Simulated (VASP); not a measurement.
# Cs3 at 2 levels of theory: results, times and hardware

The system is a slab of composition Cs3. A run at the r²SCAN level (3 atoms, 8×8×1 k mesh) took 25 min in VASP, with 1 MPI rank on an Intel Xeon.

Starting cell: 3 atoms, edges of 6.154, 6.154 and 26.154 Å, angles of 90°. Relaxation of the atoms, run with VASP 6.6.1. Settings: plane waves to 450 eV with PAW (Cs_sv); a 6×6×1 k mesh; no spin polarisation. PBE took 7.6 min with 1 MPI rank on an AMD EPYC (Zen 5). Result: no gap.

Another structure of this composition: 3 atoms, edges of 5.430, 5.430 and 28.867 Å, angles of 90°, 90° and 109.5°. Single point with forces and stress, computed with VASP 6.6.1. Settings: plane waves to 440 eV with PAW (Cs_sv); an 8×8×1 k mesh; no spin polarisation. r²SCAN took 25 min with 1 MPI rank on an Intel Xeon. Result: no gap, largest force 0.010 eV/Å.

The time of r²SCAN includes a first step with PBE, which took 6.1 min.

Each step of the r²SCAN run was launched with `mpirun -np 1 vasp_std > vasp.out`.

Times are wall-clock times, each measured once on a host shared with other jobs, which makes it rough. Results belong to these settings; their convergence is not shown here.
